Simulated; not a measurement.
# The cost of calculations on CH6BNaOSi

CH6BNaOSi has 11 atoms, and is taken here as neutral and with spin multiplicity 1. A run at the CCSD(T)/def2-SVP level (105 basis functions) took 12 s, on 2 threads of an Arm Neoverse V1. Every run below took under a minute.

Neighbour distances include: Na–Si 3.40 Å, Si–C 1.87 Å, Na–O 2.04 Å, Na–B 3.03 Å. Single points, run with an electronic-structure code. Each run used 2 threads of an Arm Neoverse V1.
- PBE0 (def2-TZVPD, 246 functions; also forces): 11 s; energy −593.32801 hartree, HOMO–LUMO gap 4.17 eV, dipole 7.09 D
- MP2 (def2-TZVPP, 251 functions; 9 frozen orbitals): 6.9 s; energy −592.66690 hartree, correlation energy −0.82360 hartree
- CCSD(T) (def2-SVP, 105 functions; 9 frozen orbitals): 12 s; energy −592.11472 hartree, correlation energy −0.59342 hartree

No ratio to PBE0/def2-TZVPD is drawn for MP2/def2-TZVPP or CCSD(T)/def2-SVP, since the runs differ in settings.

The CCSD(T)/def2-SVP run was launched with `dft run input.yaml --threads 2 --pin off --max-ram 4350MiB --events-out events.jsonl --progress --plain --runs-dir runs`.

Times are wall-clock times, each measured once on a shared host, where other jobs can slow it. The program was a development build of December 2026, and later builds may differ in speed. Unless noted, its times include a search for a lower state from other starts. Results belong to these settings; their convergence is not shown here.
